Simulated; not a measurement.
# What PBE and RPA@PBE cost for Nb2Si2

Nb2Si2 has 4 atoms, and is taken here as neutral and with spin multiplicity 5, which need not be its ground state. A run at the RPA@PBE/def2-TZVP level (154 basis functions) needed 5.5 s, on 4 threads of an Arm Neoverse V2, building on an earlier run. Every run below took under a minute.

Neighbour distances: Nb–Nb 2.45 Å, Nb–Si 2.50 to 2.51 Å, Si–Si 2.41 Å. Single points, computed with an electronic-structure code. Settings: def2-TZVP (154 functions); unrestricted; no search from other starts; core potential; started from an earlier run. Hardware for each run: 4 threads of an Arm Neoverse V2.

| Method | Energy (hartree) | Correlation energy (hartree) | Wall time | Notes |
| --- | --- | --- | --- | --- |
| PBE-D4 | −692.62292 | – | 3.2 s |  |
| B97M-V | −692.69614 | – | 13 s |  |
| r²SCAN-D4 | −692.84690 | – | 11 s |  |
| LC-ωPBE | −692.57002 | – | 13 s |  |
| PBE0-D4 | −692.57184 | – | 6.5 s |  |
| r²SCAN0-D4 | −692.72876 | – | 24 s |  |
| PBE-QIDH | −692.21516 | – | 10 s | 10 frozen orbitals |
| RPA@PBE | −691.79604 | −1.45523 | 5.5 s | 10 frozen orbitals |

No ratio to PBE-D4 is drawn for the higher levels, because of a start from an earlier run. ⟨S²⟩ of the unrestricted determinant reaches 6.76, against 6.00 for a pure spin state.

The RPA@PBE run was launched with `dft run in.yaml --threads 4 --pin off --events-out ev --progress --plain --max-ram 3916MiB`.

Times are wall-clock times, each measured once on a shared host, where other jobs can slow it. The times of the program are those of a development build of December 2026. The results hold for the settings shown, and need not be converged.
